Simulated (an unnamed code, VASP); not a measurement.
# Ti2FeO4: results and run times by method

The system is a crystal of composition Ti2FeO4. A run at the r²SCAN level (14 atoms, 7×7×7 k mesh) finished in 23 min in VASP, with 1 MPI rank on an Intel Xeon.

Starting cell: 14 atoms, space group Fd-3m, edges of 6.003 Å, angles of 60°, 10.92 Å³ per atom. Relaxation of cell and atoms, run with the unnamed code. Further output: DOS, Bader charges, populations and fields on a grid. Settings: plane waves to 420 eV with PAW; a 5×5×5 k mesh; spin-polarised; symmetry off; started from an earlier run; PBE+U (U = 1.6 eV on Fe, 1.68 eV on Ti). Result: relaxed volume 11.46 Å³/atom, gap 0.43 eV, net moment 4.00 μB.

Another cell: 14 atoms, space group Fd-3m, edges of 5.986 Å, angles of 60°, 10.83 Å³ per atom. Single point with forces and stress, run with VASP 6.6.1. Settings: plane waves to 660 eV with PAW (Fe, O, Ti_sv); a 7×7×7 k mesh; no spin polarisation. r²SCAN took 23 min with 1 MPI rank on an Intel Xeon. Result: no gap, pressure −2.4 GPa, largest force 1.059 eV/Å.

The forces show that the atoms are well away from equilibrium. The time of r²SCAN includes a first step with PBE, which took 7.1 min.

Each step of the r²SCAN run was launched with `mpirun -np 1 vasp_std > vasp.out`.

Each time is the wall time of a single run on a host shared with other jobs, which makes it rough. The unnamed code was a development build of December 2026. Gaps are read on the k mesh, which can miss the band edges. Some runs may not have reached the lowest state. The results hold for the settings shown, and need not be converged.
